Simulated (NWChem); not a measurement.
# What SVWN5 and PBE0 cost for CH5AsB

CH5AsB (SMILES C[B][AsH2]) has 8 atoms, and is taken here as neutral and with spin multiplicity 2. A run at the PBE0/def2-SVP level (85 basis functions) took 2.1 min in NWChem, on 1 thread of an AMD EPYC 7571. Every run below took under five minutes.

Neighbour distances: B–As 1.95 Å, B–C 1.56 Å, As–H 1.50 to 1.52 Å, C–H 1.09 Å. Single points with forces, computed with NWChem 7.3.0. Settings: unrestricted. Hardware for each run: 1 thread of an AMD EPYC 7571.

| Method | Basis | Energy (hartree) | Dipole (D) | Wall time |
| --- | --- | --- | --- | --- |
| SVWN5 | 3-21G (50 functions) | −2286.66169 | 1.34 | 24 s |
| HF | def2-SVP (85 functions) | −2299.26818 | 1.16 | 59 s |
| PBE0 | def2-SVP (85 functions) | −2301.07288 | 1.20 | 2.1 min |

No ratio to SVWN5/3-21G is drawn for PBE0/def2-SVP, since the runs differ in settings.

The PBE0/def2-SVP run was launched with `python run.py`.

Each time is the wall time of a single run on a host shared with other jobs, which makes it rough. The results hold for the settings shown, and need not be converged.
